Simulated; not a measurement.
# C3H9AlF2O: results and run times by method

C3H9AlF2O (SMILES CC(F)[O+]([AlH3-])CF) has 16 atoms, and is taken here as neutral and with spin multiplicity 1. A run at the CCSD(T)/def2-SVP level (147 basis functions) finished in 38 s, on 4 threads of an Arm Neoverse V1. Every run below took under a minute.

Neighbour distances include: Al–O 2.08 Å, C–F 1.36 to 1.37 Å, C–O 1.42 to 1.44 Å, C–C 1.50 Å. Single points, run with an electronic-structure code. Each run used 4 threads of an Arm Neoverse V1.

| Method | Basis | Energy (hartree) | Correlation energy (hartree) | HOMO–LUMO gap (eV) | Dipole (D) | Wall time | Notes |
| --- | --- | --- | --- | --- | --- | --- | --- |
| PBE0 | def2-SVPD (225 functions) | −636.17982 | – | 7.81 | 3.38 | 6.9 s | also forces |
| MP2 | def2-TZVPP (354 functions) | −636.01079 | −1.34857 | – | – | 9.9 s | 11 frozen orbitals |
| CCSD(T) | def2-SVP (147 functions) | −635.25425 | −1.14574 | – | – | 38 s | 11 frozen orbitals |

No ratio to PBE0/def2-SVPD is drawn for MP2/def2-TZVPP or CCSD(T)/def2-SVP, since the runs differ in settings.

Another geometry was used too. Neighbour distances include: Al–O 1.94 Å, C–F 1.36 to 1.38 Å, C–O 1.39 to 1.40 Å, C–C 1.51 Å. Single point, run with an electronic-structure code. Settings: def2-SVP (147 functions); no search from other starts. r²SCAN-D4 took 2.1 s on 4 threads of an Arm Neoverse V1. Result: energy −636.44833 hartree.

The CCSD(T)/def2-SVP run was launched with `dft run input.yaml --threads 4 --pin off --max-ram 7830MiB --events-out events.jsonl --progress --plain --runs-dir runs`.

Each time is the wall time of a single run on a shared host, where other jobs can slow it. The times of the program are those of a development build of December 2026. Unless noted, its times include a search for a lower state from other starts. Results belong to these settings; their convergence is not shown here.
